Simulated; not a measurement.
# Cs2HgF4 at 2 levels of theory: results, times and hardware

The system is a crystal of composition Cs2HgF4. A relaxation of cell and atoms at the r²SCAN+rVV10 level (7 atoms, 6×6×6 k mesh) took 2.3 min, on 4 threads of an Intel Xeon 6975P-C (Granite Rapids).

Starting cell: 7 atoms, space group I-4, edges of 8.089 Å, angles of 137.2°, 137.2° and 62.2°, 34.52 Å³ per atom. Relaxation of cell and atoms, run with an electronic-structure code. Settings: plane waves to 500 eV with PAW; a 6×6×6 k mesh; no spin polarisation. r²SCAN+rVV10 took 2.3 min on 4 threads of an Intel Xeon 6975P-C (Granite Rapids). Result: relaxed volume 33.16 Å³/atom, gap 3.67 eV.

Starting cell: 7 atoms, space group P1, edges of 8.145, 8.249 and 8.197 Å, angles of 137.6°, 137.3° and 61.4°, 35.61 Å³ per atom. Relaxation of cell and atoms, run with an electronic-structure code. Further output: fields on a grid. Settings: plane waves to 420 eV with PAW; a 4×4×4 k mesh; no spin polarisation. PBEsol took 43 s on 4 threads of an Intel Xeon 6975P-C (Granite Rapids). Result: relaxed volume 34.52 Å³/atom, gap 3.27 eV.

The r²SCAN+rVV10 run was launched with `dft run input.yaml --threads 4 --pin off --max-ram 4608MiB --backend cpu --events-out ev --progress --plain --runs-dir out`.

Times are wall-clock times, each measured once on a shared host, where other jobs can slow it. The times of the program are those of a development build of December 2026. Gaps are read on the k mesh, which can miss the band edges. Results belong to these settings; their convergence is not shown here.
